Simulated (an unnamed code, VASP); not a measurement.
Mg3O2: PBE and r²SCAN

The system is a crystal of composition Mg3O2. A run at the r²SCAN level (5 atoms, 14×14×14 k mesh) needed 65 s in the unnamed code, on 1 thread of an AMD EPYC (Zen 3).

Starting cell: 5 atoms, space group I4/mmm, edges of 6.975 Å, angles of 155°, 155° and 35.7°, 12.11 Å³ per atom. Relaxation of cell and atoms, run with VASP 6.6.1. Settings: plane waves to 600 eV with PAW (Mg, O); a 14×14×14 k mesh; no spin polarisation; PBE. Result: relaxed volume 12.03 Å³/atom, no gap.

Another cell: 5 atoms, space group I4/mmm, edges of 6.987 Å, angles of 155.1°, 155.1° and 35.6°, 12.11 Å³ per atom. Single point with forces and stress, run with the unnamed code. Settings: plane waves to 500 eV with PAW; a 14×14×14 k mesh; no spin polarisation. r²SCAN took 65 s on 1 thread of an AMD EPYC (Zen 3). Result: no gap, pressure −3.7 GPa, largest force 0.110 eV/Å.

The r²SCAN run was launched with:
    dft run input.yaml --threads 1 --pin off --max-ram 2560MiB --backend cpu --events-out ev --progress --plain --runs-dir out

Each time is the wall time of a single run on a shared host, where other jobs can slow it. The times of the unnamed code are those of a development build of December 2026. The results hold for the settings shown, and need not be converged.
